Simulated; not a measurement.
# CrNH2: results and run times by method

CrNH2 has 4 atoms, and is taken here with a charge of +1 and with spin multiplicity 7, which need not be its ground state. A run at the CCSDT(Q)/def2-SVP level (55 basis functions) took 70 s, on 1 thread of an Intel Xeon at 2.6 GHz. Every run below took under five minutes.

Neighbour distances: Cr–N 2.16 Å, N–H 1.02 Å. Single points, run with an electronic-structure code. Settings: def2-SVP (55 functions); unrestricted. Hardware for each run: 1 thread of an Intel Xeon at 2.6 GHz.

| Method | Energy (hartree) | Correlation energy (hartree) | Wall time | Notes |
| --- | --- | --- | --- | --- |
| PBE | −1099.61963 | – | 9.0 s |  |
| r²SCAN | −1099.88282 | – | 3.1 s |  |
| HF | −1098.54711 | – | 2.6 s |  |
| B3LYP | −1099.95058 | – | 2.7 s |  |
| PBE0 | −1099.66347 | – | 2.0 s |  |
| ωB97M-V | −1099.83914 | – | 8.5 s |  |
| B2PLYP | −1099.59801 | – | 3.0 s | 10 frozen orbitals |
| RPA@PBE | −1098.89379 | −0.36481 | 9.0 s | 10 frozen orbitals |
| CCSD(T) | −1098.77317 | −0.22607 | 17 s | 10 frozen orbitals |
| CCSDT(Q) | −1098.77400 | −0.22689 | 70 s | 10 frozen orbitals |

No ratio to PBE is drawn for the higher levels, because of searches for a lower state. CCSDT(Q) lies 0.83 millihartree below CCSD(T).

The CCSDT(Q) run was launched with `dft run in.yaml --threads 1 --pin off --events-out ev --progress --plain --max-ram 2393MiB`.

Times are wall-clock times, each measured once on a host shared with other jobs, which makes it rough. The times of the program are those of a development build of December 2026. Unless noted, its times include a search for a lower state from other starts. The results hold for the settings shown, and need not be converged.
